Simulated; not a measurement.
# CH2AgBrSi: results and run times by method

CH2AgBrSi has 6 atoms, and is taken here as neutral and with spin multiplicity 1. A run at the r²SCAN-D4/def2-SVP level (105 basis functions) needed 2.4 s, on 2 threads of an Arm Neoverse V1. Every run below took under ten seconds.

Neighbour distances include: Ag–Si 2.44 Å, C–Br 1.93 Å, Si–C 1.78 Å, Si–H 1.49 Å. Single points, run with an electronic-structure code. Each run used 2 threads of an Arm Neoverse V1.

| Method | Basis | Energy (hartree) | Wall time | Notes |
| --- | --- | --- | --- | --- |
| r²SCAN-D4 | def2-SVP (105 functions) | −3049.42805 | 2.4 s | no search from other starts; core potential |
| HF | STO-3G (61 functions) | −8015.25625 | 1.3 s |  |

No cost ratio is given, since the runs differ in settings.

The r²SCAN-D4/def2-SVP run was launched with `dft run input.yaml --threads 2 --pin off --max-ram 4350MiB --events-out events.jsonl --progress --plain --runs-dir runs`.

Times are wall-clock times, each measured once on a shared host, where other jobs can slow it. The times of the program are those of a development build of December 2026. Unless noted, its times include a search for a lower state from other starts. The results hold for the settings shown, and need not be converged.
